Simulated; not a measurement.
# The cost of calculations on C6H5O2P

C6H5O2P (SMILES O=Cc1cpcc(O)c1) has 14 atoms, and is taken here as neutral and with spin multiplicity 1. A run at the CCSD(T)/def2-SVP level (155 basis functions) finished in 2.3 min, on 2 threads of an Intel Xeon at 2.5 GHz (Skylake/Cascade Lake). Every run below took under five minutes.

Neighbour distances include: C–P 1.73 Å, C–O 1.20 to 1.35 Å, C–C 1.39 to 1.49 Å, O–H 0.96 Å. Single points, computed with an electronic-structure code. Each run used 2 threads of an Intel Xeon at 2.5 GHz (Skylake/Cascade Lake).

| Method | Basis | Energy (hartree) | Correlation energy (hartree) | Wall time | Notes |
| --- | --- | --- | --- | --- | --- |
| MP2 | def2-TZVPP (360 functions) | −722.26210 | −1.54567 | 60 s | 13 frozen orbitals |
| CCSD(T) | def2-SVP (155 functions) | −721.50793 | −1.34663 | 2.3 min | 13 frozen orbitals |

No ratio is drawn from the two times, since the runs differ in settings.

Another geometry was used too. Neighbour distances include: C–P 1.73 to 1.74 Å, C–O 1.20 to 1.36 Å, C–C 1.39 to 1.48 Å, O–H 0.97 Å. Single point, computed with an electronic-structure code. Settings: def2-SVP (155 functions); no search from other starts. r²SCAN-D4 took 6.3 s on 2 threads of an Intel Xeon at 2.5 GHz (Skylake/Cascade Lake). Result: energy −722.81119 hartree, HOMO–LUMO gap 3.31 eV.

The CCSD(T)/def2-SVP run was launched with `dft run input.yaml --threads 2 --pin off --max-ram 5220MiB --events-out events.jsonl --progress --plain --runs-dir runs`.

Times are wall-clock times, each measured once on a host shared with other jobs, which makes it rough. The times of the program are those of a development build of December 2026. Unless noted, its times include a search for a lower state from other starts. Results belong to these settings; their convergence is not shown here.
